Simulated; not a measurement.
# What LC-ωPBE and B3LYP5 cost for C3H9ClGe

C3H9ClGe (SMILES [CH3][Ge]([CH3])([CH3])[Cl]) has 14 atoms, and is taken here as neutral and with spin multiplicity 3, which need not be its ground state. A run at the B3LYP5/cc-pVTZ-DK level (293 basis functions) took 49 s, on one NVIDIA H100 GPU and 2 threads of an AMD EPYC 7R13 (Zen 3). Every run below took under a minute.

Neighbour distances: Ge–Cl 2.18 Å, Ge–C 1.95 Å, C–H 1.09 Å. Single point with forces, run with an electronic-structure code. Settings: cc-pVTZ-DK (293 functions); unrestricted; density fitting. B3LYP5 took 49 s on one NVIDIA H100 GPU and 2 threads of an AMD EPYC 7R13 (Zen 3). Result: energy −2679.88460 hartree, dipole 1.99 D.

Another geometry was used too. Neighbour distances: Ge–Cl 2.15 Å, Ge–C 1.89 to 2.04 Å, C–H 1.05 to 1.14 Å. The geometry need not be a minimum. Single point, run with an electronic-structure code. Settings: def2-SVP (137 functions); restricted open-shell. LC-ωPBE took 20 s on 2 threads of an AMD EPYC 7R13 (Zen 3). Result: energy −2655.74980 hartree.

The B3LYP5/cc-pVTZ-DK run was launched with `dft run in.yaml --threads 2 --pin off --events-out ev --progress --plain --max-ram 22528MiB --backend cuda --devices 0, --max-vram 18GiB`.

Times are wall-clock times, each measured once on a shared host, where other jobs can slow it. Other jobs may have used the GPU too. The program was a development build of December 2026, and later builds may differ in speed. Unless noted, its times include a search for a lower state from other starts. The results hold for the settings shown, and need not be converged.
